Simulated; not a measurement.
# BSi2H6O2F: results and run times by method

BSi2H6O2F (SMILES BO[SiH](F)O[SiH3]) has 12 atoms, and is taken here as neutral and with spin multiplicity 1. A run at the r²SCAN-D4/def2-SVP level (122 basis functions) finished in 2.9 s, on 2 threads of an Arm Neoverse V2.

Neighbour distances include: Si–F 1.60 Å, Si–O 1.60 to 1.63 Å, B–O 1.31 Å, Si–H 1.44 to 1.46 Å. Single points, run with an electronic-structure code. Each one ran with 2 threads of an Arm Neoverse V2.
- r²SCAN-D4 (def2-SVP, 122 functions; no search from other starts): 2.9 s; energy −857.35437 hartree, HOMO–LUMO gap 6.06 eV
- HF (STO-3G, 44 functions): 0.22 s; energy −844.94128 hartree

No ratio is drawn from the two times, since the runs differ in settings.

The r²SCAN-D4/def2-SVP run was launched with `dft run input.yaml --threads 2 --pin off --max-ram 5220MiB --events-out events.jsonl --progress --plain --runs-dir runs`.

Times are wall-clock times, each measured once on a shared host, where other jobs can slow it. The times of the program are those of a development build of December 2026. Unless noted, its times include a search for a lower state from other starts. The results hold for the settings shown, and need not be converged.
